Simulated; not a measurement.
# The cost of calculations on C3H6O2Si

C3H6O2Si (SMILES C=C1O[SiH]1OC) has 12 atoms, and is taken here as neutral and with spin multiplicity 1. A run at the CCSD(T)/def2-TZVPP level (281 basis functions) finished in 71 s, on 4 threads of an Intel Xeon 6975P-C (Granite Rapids). Every run below took under five minutes.

Neighbour distances include: Si–O 1.61 to 1.67 Å, Si–C 1.77 Å, C–O 1.41 to 1.42 Å, C–C 1.32 Å. Single points, computed with an electronic-structure code. Hardware for each run: 4 threads of an Intel Xeon 6975P-C (Granite Rapids).

| Method | Basis | Energy (hartree) | Correlation energy (hartree) | HOMO–LUMO gap (eV) | Dipole (D) | Wall time | Notes |
| --- | --- | --- | --- | --- | --- | --- | --- |
| LDA | def2-TZVPP (281 functions) | −554.66118 | – | 4.60 | – | 1.0 s |  |
| revPBE-D4 | def2-TZVPP (281 functions) | −557.86806 | – | 4.67 | – | 1.6 s |  |
| B97M-V | def2-TZVPP (281 functions) | −557.86973 | – | 5.08 | – | 4.2 s |  |
| r²SCAN-D4 | def2-TZVPP (281 functions) | −557.81738 | – | 5.08 | 3.14 | 2.5 s | also forces |
| HSE06-D4 | def2-TZVPP (281 functions) | −557.54296 | – | 5.95 | – | 2.2 s |  |
| LC-ωPBE | def2-TZVPP (281 functions) | −557.71901 | – | 11.64 | – | 1.9 s |  |
| PBE0-D4 | def2-TZVPP (281 functions) | −557.56337 | – | 6.73 | – | 1.9 s |  |
| PBE-QIDH | def2-TZVPP (281 functions) | −557.43019 | – | – | – | 3.9 s | 10 frozen orbitals |
| MP2 | def2-QZVPP (535 functions) | −557.04124 | −1.14957 | – | – | 16 s | 10 frozen orbitals |
| RPA@PBE | def2-TZVPP (281 functions) | −557.51460 | −1.71978 | – | – | 3.8 s | 10 frozen orbitals |
| CCSD(T) | def2-TZVPP (281 functions) | −557.02190 | −1.15241 | – | – | 71 s | 10 frozen orbitals |

With matching settings and hardware, PBE-QIDH/def2-TZVPP took about 3.9 times as long as LDA/def2-TZVPP, RPA@PBE/def2-TZVPP about 3.8 times and CCSD(T)/def2-TZVPP about 71 times. No ratio to LDA/def2-TZVPP is drawn for r²SCAN-D4/def2-TZVPP or MP2/def2-QZVPP, since the runs differ in settings.

The CCSD(T)/def2-TZVPP run was launched with `dft run in.yaml --threads 4 --pin off --events-out ev --progress --plain --max-ram 10444MiB`.

Each time is the wall time of a single run on a shared host, where other jobs can slow it. The program was a development build of December 2026, and later builds may differ in speed. Unless noted, its times include a search for a lower state from other starts. Results belong to these settings; their convergence is not shown here.
